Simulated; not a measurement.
# MnBr4: results and run times by method

The system is a crystal of composition MnBr4. A run at the r²SCAN level (5 atoms, 6×6×8 k mesh) needed 6.1 min, on 1 thread of an Arm Neoverse N1. Every run below took under ten minutes.

Cell: 5 atoms, space group Cmmm, edges of 6.836, 6.836 and 3.593 Å, angles of 90°, 90° and 78.6°, 32.92 Å³ per atom. Single points with forces, stress and populations, run with an electronic-structure code. Settings: a 6×6×8 k mesh; spin-polarised. Each one ran with 1 thread of an Arm Neoverse N1.
- PBE (plane waves to 420 eV with PAW; started from an earlier run; also bands on a path, DOS, Bader charges and fields on a grid): 5.5 min; no gap, pressure 0.0 GPa, largest force 0.000 eV/Å, net moment 3.13 μB
- r²SCAN (plane waves to 500 eV with PAW): 6.1 min; no gap, pressure −0.1 GPa, largest force 0.148 eV/Å, net moment 3.02 μB

No cost ratio is given, since the runs differ in settings.

The r²SCAN run was launched with `dft run input.yaml --threads 1 --pin off --max-ram 2560MiB --backend cpu --events-out ev --progress --plain --runs-dir out`.

Times are wall-clock times, each measured once on a host shared with other jobs, which makes it rough. The program was a development build of December 2026, and later builds may differ in speed. With spin, its times can include a search for a lower state. Some runs may not have reached the lowest state. Results belong to these settings; their convergence is not shown here.
